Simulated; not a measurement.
# Timings for VSe: PBE and r²SCAN

The system is a crystal of composition VSe. A run at the r²SCAN+U level (4 atoms, 5×5×5 k mesh) took 45 s, on 4 threads of an Arm Neoverse N1. Every run below took under a minute.

Cell: 4 atoms, space group F-43m, edges of 4.280, 7.413 and 8.560 Å, angles of 30°, 60° and 54.7°, 27.72 Å³ per atom. Single points with forces, stress and populations, run with an electronic-structure code. Settings: a 5×5×5 k mesh; spin-polarised.
- PBE+U (plane waves to 420 eV with PAW; U = 4 eV on V): 5.0 s on 2 threads of an Intel Xeon Platinum 8488C (Sapphire Rapids); no gap, pressure −1.2 GPa
- r²SCAN+U (plane waves to 500 eV with PAW; U = 4 eV on V): 45 s on 4 threads of an Arm Neoverse N1; no gap, pressure −1.6 GPa

No ratio is drawn from the two times, since the runs differ in hardware and settings.

The r²SCAN+U run was launched with `dft run input.yaml --threads 4 --pin off --max-ram 6144MiB --backend cpu --events-out ev --progress --plain --runs-dir out`.

Each time is the wall time of a single run on a host shared with other jobs, which makes it rough. The times of the program are those of a development build of December 2026. Results belong to these settings; their convergence is not shown here.
